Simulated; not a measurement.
# WZn47O48 at 2 levels of theory: results, times and hardware

The system is a supercell of composition WZn47O48 with a charge of +2 per cell. A run at the HSE06 level (96 atoms, 1×1×1 shifted k mesh) needed 42 s, on one NVIDIA GB200 GPU and 8 threads of an Arm Neoverse V2. Every run below took under a minute.

Cell: 96 atoms, edges of 9.690, 11.189 and 10.429 Å, angles of 90°, 11.78 Å³ per atom. Single point with forces, populations and analysis of states, computed with an electronic-structure code. Settings: plane waves to 420 eV with PAW; a 1×1×1 shifted k mesh; no spin polarisation; symmetry off. HSE06 took 42 s on one NVIDIA GB200 GPU and 8 threads of an Arm Neoverse V2. Result: gap 0.39 eV, largest force 0.291 eV/Å.

At one k point in this cell, the results of HSE06 may be off.

Starting cell: 96 atoms, edges of 9.690, 11.189 and 10.429 Å, angles of 90°, 11.78 Å³ per atom. Its atoms' positions may differ from those above. Relaxation of the atoms, computed with an electronic-structure code. Further output: populations. Settings: plane waves to 420 eV with PAW; a 1×1×1 shifted k mesh; no spin polarisation; symmetry off. PBEsol took 11 s on one NVIDIA GB200 GPU and 8 threads of an Arm Neoverse V2. Result: gap 0.25 eV.

The HSE06 run was launched with `dft run in.yaml --threads 8 --pin off --max-ram 118750MiB --runs-dir r --events-out ev --progress --plain --backend cuda --devices 0, --max-vram 170GiB`.

Each time is the wall time of a single run on a host shared with other jobs, which makes it rough. Other jobs may have used the GPU too. The program was a development build of December 2026, and later builds may differ in speed. Gaps lie between the cell's highest filled and lowest empty level on the k mesh. The results hold for the settings shown, and need not be converged.
